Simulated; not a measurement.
# Timings for Si3N2H9O: PBE, CCSD(T) and more

Si3N2H9O has 15 atoms, and is taken here as neutral and with spin multiplicity 2. A run at the CCSD(T)/def2-TZVPP level (345 basis functions) took 35 s, on one NVIDIA H100 GPU and 4 threads of an AMD EPYC 7R13 (Zen 3). Every run below took under a minute.

Neighbour distances include: Si–O 1.65 Å, Si–N 1.72 to 1.74 Å, Si–H 1.48 to 1.49 Å, O–H 0.96 Å. The geometry need not be a minimum. Single points, computed with an electronic-structure code. Settings: unrestricted. Each run used one NVIDIA H100 GPU and 4 threads of an AMD EPYC 7R13 (Zen 3).

| Method | Basis | Energy (hartree) | Correlation energy (hartree) | Wall time | Notes |
| --- | --- | --- | --- | --- | --- |
| BLYP-D4 | def2-TZVPP (345 functions) | −1058.80145 | – | 6.0 s |  |
| PBE-D4 | def2-TZVPP (345 functions) | −1058.17345 | – | 7.0 s |  |
| B97M-V | def2-TZVPP (345 functions) | −1058.57371 | – | 8.0 s |  |
| r²SCAN-D4 | def2-TZVPP (345 functions) | −1058.66805 | – | 4.9 s |  |
| B3LYP-D4 | def2-TZVPP (345 functions) | −1058.93313 | – | 7.5 s |  |
| PBE0-D4 | def2-TZVPP (345 functions) | −1058.27088 | – | 8.0 s |  |
| ωB97M-V | def2-TZVPP (345 functions) | −1058.70095 | – | 11 s |  |
| B2PLYP | def2-TZVPP (345 functions) | −1058.34106 | – | 9.0 s | 18 frozen orbitals |
| MP2 | def2-QZVPP (651 functions) | −1057.17443 | −1.08865 | 9.0 s | 18 frozen orbitals |
| RPA@PBE | def2-TZVPP (345 functions) | −1057.67983 | −1.72046 | 7.0 s | 18 frozen orbitals |
| CCSD(T) | def2-TZVPP (345 functions) | −1057.15899 | −1.11080 | 35 s | 18 frozen orbitals |

No ratio to PBE-D4/def2-TZVPP is drawn for the higher levels, because of different settings or searches for a lower state.

The CCSD(T)/def2-TZVPP run was launched with `dft run in.yaml --threads 4 --pin off --events-out ev --progress --plain --max-ram 66560MiB --backend cuda --devices 0, --max-vram 37GiB`.

Times are wall-clock times, each measured once on a shared host, where other jobs can slow it. Other jobs may have used the GPU too. The times of the program are those of a development build of December 2026. Unless noted, its times include a search for a lower state from other starts. Results belong to these settings; their convergence is not shown here.
